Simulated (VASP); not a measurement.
# How long does r²SCAN take for CsIrF6?

The system is a crystal of composition CsIrF6. A relaxation of cell and atoms at the r²SCAN level (8 atoms, 3×3×3 k mesh) needed 1.7 h in VASP, with 1 MPI rank on an AMD EPYC (Zen 5).

Starting cell: 8 atoms, space group Fm-3m, edges of 6.759 Å, angles of 60°, 27.29 Å³ per atom. Relaxations of cell and atoms, computed with VASP 6.6.1. Further output: populations. Settings: spin-polarised.

| Method | Basis | k mesh | Relaxed volume (Å³/atom) | Gap (eV) | Net moment (μB) | Wall time | Hardware |
| --- | --- | --- | --- | --- | --- | --- | --- |
| LDA | PAW (Cs_sv, F, Ir), 600 eV | 5×5×5 | 26.07 | none | 2.00 | 27 min | 1 MPI rank, AMD EPYC 7R43 (Zen 3) |
| PBEsol | PAW (Cs_sv, F, Ir), 600 eV | 5×5×5 | 27.90 | none | 2.00 | 28 min | 1 MPI rank, AMD EPYC (Zen 5) |
| r²SCAN | PAW (Cs_sv, F, Ir), 660 eV | 3×3×3 | 28.59 | none | 2.00 | 1.7 h | 1 MPI rank, AMD EPYC (Zen 5) |

No ratio to LDA is drawn for r²SCAN, since the runs differ in hardware and settings. The time of r²SCAN includes a first relaxation with PBE, which took 15 min.

Each step of the r²SCAN run was launched with `mpirun -np 1 vasp_std > vasp.out`.

Each time is the wall time of a single run on a host shared with other jobs, which makes it rough. Results belong to these settings; their convergence is not shown here.
